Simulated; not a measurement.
# What PBEsol and r²SCAN cost for LaAlS3

The system is a crystal of composition LaAlS3. A relaxation of cell and atoms at the r²SCAN+rVV10 level (10 atoms, 6×6×6 k mesh) finished in 27 s, on 4 threads of an AMD EPYC 9R45 (Zen 5).

Starting cell: 10 atoms, space group I4/mcm, edges of 6.620 Å, angles of 122.2°, 122.2° and 86.2°, 19.78 Å³ per atom. Relaxation of cell and atoms, run with an electronic-structure code. Further output: fields on a grid. Settings: plane waves to 500 eV with PAW; a 6×6×6 k mesh; no spin polarisation. r²SCAN+rVV10 took 27 s on 4 threads of an AMD EPYC 9R45 (Zen 5). Result: relaxed volume 20.14 Å³/atom, gap 1.63 eV.

Starting cell: 10 atoms, space group I4/mcm, edges of 7.112 Å, angles of 120.2°, 120.2° and 89.7°, 25.37 Å³ per atom. Relaxation of cell and atoms, run with an electronic-structure code. Settings: plane waves to 420 eV with PAW; a 4×4×4 k mesh; no spin polarisation. PBEsol took 6.4 s on 4 threads of an AMD EPYC 9R45 (Zen 5). Result: relaxed volume 19.78 Å³/atom, gap 1.16 eV.

The r²SCAN+rVV10 run was launched with `dft run input.yaml --threads 4 --pin off --max-ram 4608MiB --backend cpu --events-out ev --progress --plain --runs-dir out`.

Times are wall-clock times, each measured once on a host shared with other jobs, which makes it rough. The times of the program are those of a development build of December 2026. Gaps are read on the k mesh, which can miss the band edges. Results belong to these settings; their convergence is not shown here.
